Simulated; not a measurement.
# LaB63N63: results and run times by method

The system is a supercell of composition LaB63N63 with a charge of +3 per cell. A run at the HSE06 level (127 atoms, 1×1×1 shifted k mesh) took 43 s, on one NVIDIA H100 GPU and 4 threads of an AMD EPYC 7R13 (Zen 3).

Cell: 127 atoms, edges of 9.953, 9.953 and 12.991 Å, angles of 90°, 90° and 120°, 8.78 Å³ per atom. Single points with forces, run with an electronic-structure code. Settings: a 1×1×1 shifted k mesh; no spin polarisation. Each one ran with one NVIDIA H100 GPU and 4 threads of an AMD EPYC 7R13 (Zen 3).
- r²SCAN (plane waves to 500 eV with PAW (an earlier set)): 11 s; gap 1.78 eV, largest force 0.240 eV/Å
- HSE06 (plane waves to 420 eV with PAW (an earlier set)): 43 s; gap 2.50 eV, largest force 0.279 eV/Å

No cost ratio is given, since the runs differ in settings.

Each time is the wall time of a single run on a host shared with other jobs, which makes it rough. Other jobs may have used the GPU too. The program was a development build of December 2026, and later builds may differ in speed. Gaps lie between the cell's highest filled and lowest empty level on the k mesh. The 1×1×1 mesh is coarse, and a denser one would cost more. The results hold for the settings shown, and need not be converged.
